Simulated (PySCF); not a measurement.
# C15H12O2S2 at 3 levels of theory: results, times and hardware

C15H12O2S2 (SMILES O=C(C=Cc1cccs1)C=C(O)C=Cc1cccs1) has 31 atoms, and is taken here as neutral and with spin multiplicity 1. An NMR calculation at the B3LYP/pcSseg-1 level (397 basis functions) finished in 5.1 min in PySCF, on 1 thread of an Intel Xeon Platinum 8375C (Ice Lake). Every run below took under ten minutes.

Neighbour distances include: C–S 1.71 to 1.74 Å, C–O 1.25 to 1.33 Å, C–C 1.34 to 1.46 Å, O–H 1.01 Å. NMR calculations, computed with PySCF 2.14.0 (with in-house routines). Settings: pcSseg-1 (397 functions); density fitting. Each run used 1 thread of an Intel Xeon Platinum 8375C (Ice Lake).
- PBE: 7.7 min; mean C shielding 42.3 ppm, mean H shielding 23.94 ppm, HOMO–LUMO gap 2.07 eV
- B3LYP: 5.1 min; mean C shielding 38.2 ppm, mean H shielding 24.14 ppm, HOMO–LUMO gap 3.23 eV
- PBE0: 3.7 min; mean C shielding 44.0 ppm, mean H shielding 23.90 ppm, HOMO–LUMO gap 3.54 eV

No ratio to PBE is drawn for B3LYP or PBE0, because of possibly different loads on the hosts. A busy host probably lengthened the run of PBE.

Times are wall-clock times, each measured once on a host shared with other jobs, which makes it rough. The results hold for the settings shown, and need not be converged.
